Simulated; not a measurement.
The cost of calculations on C4H3FS2

C4H3FS2 (SMILES Fc1sccc1S) has 10 atoms, and is taken here as neutral and with spin multiplicity 1. A run at the CCSD(T)/def2-SVP level (121 basis functions) finished in 15 s, on 2 threads of an Intel Xeon at 2.7 GHz.

Neighbour distances include: C–S 1.74 to 1.78 Å, C–F 1.32 Å, C–C 1.37 to 1.44 Å, S–H 1.36 Å. Single points, run with an electronic-structure code. Each run used 2 threads of an Intel Xeon at 2.7 GHz.

Method   Basis                       Energy (hartree)  Correlation energy (hartree)  Wall time  Notes
MP2      def2-TZVPP (281 functions)  −1049.02295       −1.22231                      11 s       15 frozen orbitals
CCSD(T)  def2-SVP (121 functions)    −1048.26856       −1.04460                      15 s       15 frozen orbitals

No cost ratio is given, since the runs differ in settings.

Another geometry was used too. Neighbour distances include: C–S 1.72 to 1.76 Å, C–F 1.33 Å, C–C 1.35 to 1.42 Å, S–H 1.33 Å. Single point, computed with an electronic-structure code. Settings: def2-SVP (121 functions); no search from other starts. r²SCAN-D4 took 1.9 s on 2 threads of an Intel Xeon at 2.7 GHz. Result: energy −1049.80337 hartree, HOMO–LUMO gap 4.17 eV.

The CCSD(T)/def2-SVP run was launched with:
    dft run input.yaml --threads 2 --pin off --max-ram 5220MiB --events-out events.jsonl --progress --plain --runs-dir runs

Each time is the wall time of a single run on a host shared with other jobs, which makes it rough. The times of the program are those of a development build of December 2026. Unless noted, its times include a search for a lower state from other starts. Results belong to these settings; their convergence is not shown here.
